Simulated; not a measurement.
How long does CCSD(T) take for GeNH4SF?

GeNH4SF (SMILES [NH2][GeH]([F])[SH]) has 8 atoms, and is taken here as neutral and with spin multiplicity 1. A run at the CCSD(T)/def2-TZVPP level (208 basis functions) took 1.7 min, on 4 threads of an Arm Neoverse V2. Every run below took under five minutes.

Neighbour distances include: Ge–S 2.20 Å, Ge–F 1.75 Å, Ge–N 1.80 Å, Ge–H 1.53 Å. Single points, computed with an electronic-structure code. Each run used 4 threads of an Arm Neoverse V2.

Method     Basis                       Energy (hartree)  Correlation energy (hartree)  HOMO–LUMO gap (eV)  Dipole (D)  Wall time  Notes
BLYP-D4    def2-TZVPP (208 functions)  −2632.40284       –                             5.40                –           1.7 s
revPBE-D4  def2-TZVPP (208 functions)  −2632.09578       –                             5.55                –           1.8 s
B97M-V     def2-TZVPP (208 functions)  −2631.83299       –                             6.18                –           7.5 s
r²SCAN-D4  def2-TZVPP (208 functions)  −2632.26233       –                             6.10                1.32        4.4 s      also forces
HSE06-D4   def2-TZVPP (208 functions)  −2631.79760       –                             7.01                –           2.9 s
LC-ωPBE    def2-TZVPP (208 functions)  −2631.89686       –                             12.85               –           2.3 s
PBE0-D4    def2-TZVPP (208 functions)  −2631.81163       –                             7.79                –           2.7 s
B2PLYP     def2-TZVPP (208 functions)  −2631.77718       –                             –                   –           4.6 s      16 frozen orbitals
MP2        def2-QZVPP (393 functions)  −2630.56742       −1.21671                      –                   –           16 s       16 frozen orbitals
RPA@PBE    def2-TZVPP (208 functions)  −2630.63050       −1.40885                      –                   –           4.0 s      16 frozen orbitals
CCSD(T)    def2-TZVPP (208 functions)  −2630.24623       −0.95656                      –                   –           1.7 min    16 frozen orbitals

At the same numerical settings on the same kind of machine, B2PLYP/def2-TZVPP took about 2.7 times as long as BLYP-D4/def2-TZVPP, RPA@PBE/def2-TZVPP about 2.4 times and CCSD(T)/def2-TZVPP about 59 times. No ratio to BLYP-D4/def2-TZVPP is drawn for r²SCAN-D4/def2-TZVPP or MP2/def2-QZVPP, since the runs differ in settings.

The CCSD(T)/def2-TZVPP run was launched with:
    dft run in.yaml --threads 4 --pin off --events-out ev --progress --plain --max-ram 10444MiB

Times are wall-clock times, each measured once on a host shared with other jobs, which makes it rough. The times of the program are those of a development build of December 2026. Unless noted, its times include a search for a lower state from other starts. Results belong to these settings; their convergence is not shown here.
